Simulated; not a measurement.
# Timings for C4H7InO: PBE, CCSD(T) and more

C4H7InO has 13 atoms, and is taken here with a charge of +1 and with spin multiplicity 2. A run at the CCSD(T)/def2-TZVPP level (303 basis functions) needed 50 s, on one NVIDIA H100 GPU and 2 threads of an AMD EPYC 7R13 (Zen 3).

Neighbour distances include: In–O 2.11 Å, In–C 2.13 to 2.68 Å, C–O 1.33 Å, C–C 1.31 to 1.32 Å. Single points, run with an electronic-structure code. Settings: unrestricted; core potential.

| Method | Basis | Energy (hartree) | Correlation energy (hartree) | Wall time | Hardware | Notes |
| --- | --- | --- | --- | --- | --- | --- |
| PBE-D4 | def2-TZVPP (303 functions) | −421.45025 | – | 8.5 s | 1 × NVIDIA H100 + 2 threads, AMD EPYC 7R13 (Zen 3) |  |
| r²SCAN-D4 | def2-TZVPP (303 functions) | −421.67249 | – | 7.0 s | 1 × NVIDIA H100 + 2 threads, AMD EPYC 7R13 (Zen 3) |  |
| HF | def2-mTZVP (157 functions) | −419.35112 | – | 12 s | 2 threads, AMD EPYC 7R13 (Zen 3) | also forces |
| B3LYP-D4 | def2-TZVPP (303 functions) | −421.81571 | – | 8.6 s | 1 × NVIDIA H100 + 2 threads, AMD EPYC 7R13 (Zen 3) |  |
| PBE0-D4 | def2-TZVPP (303 functions) | −421.45780 | – | 7.5 s | 1 × NVIDIA H100 + 2 threads, AMD EPYC 7R13 (Zen 3) |  |
| ωB97M-V | def2-TZVPP (303 functions) | −421.57136 | – | 7.5 s | 1 × NVIDIA H100 + 2 threads, AMD EPYC 7R13 (Zen 3) |  |
| B2PLYP | def2-TZVPP (303 functions) | −421.31542 | – | 22 s | 1 × NVIDIA H100 + 2 threads, AMD EPYC 7R13 (Zen 3) | 9 frozen orbitals |
| MP2 | def2-QZVPP (577 functions) | −420.75211 | −1.35812 | 16 s | 1 × NVIDIA H100 + 2 threads, AMD EPYC 7R13 (Zen 3) | 9 frozen orbitals |
| CCSD(T) | def2-TZVPP (303 functions) | −420.59774 | −1.21550 | 50 s | 1 × NVIDIA H100 + 2 threads, AMD EPYC 7R13 (Zen 3) | 9 frozen orbitals |

No ratio to PBE-D4/def2-TZVPP is drawn for the higher levels, because of different settings or searches for a lower state. ⟨S²⟩ of the unrestricted determinant reaches 1.03, against 0.75 for a pure spin state.

The CCSD(T)/def2-TZVPP run was launched with `dft run in.yaml --threads 2 --pin off --events-out ev --progress --plain --max-ram 32768MiB --backend cuda --devices 0, --max-vram 18GiB`.

Times are wall-clock times, each measured once on a host shared with other jobs, which makes it rough. Other jobs may have used the GPU too. The program was a development build of December 2026, and later builds may differ in speed. Unless noted, its times include a search for a lower state from other starts. The results hold for the settings shown, and need not be converged.
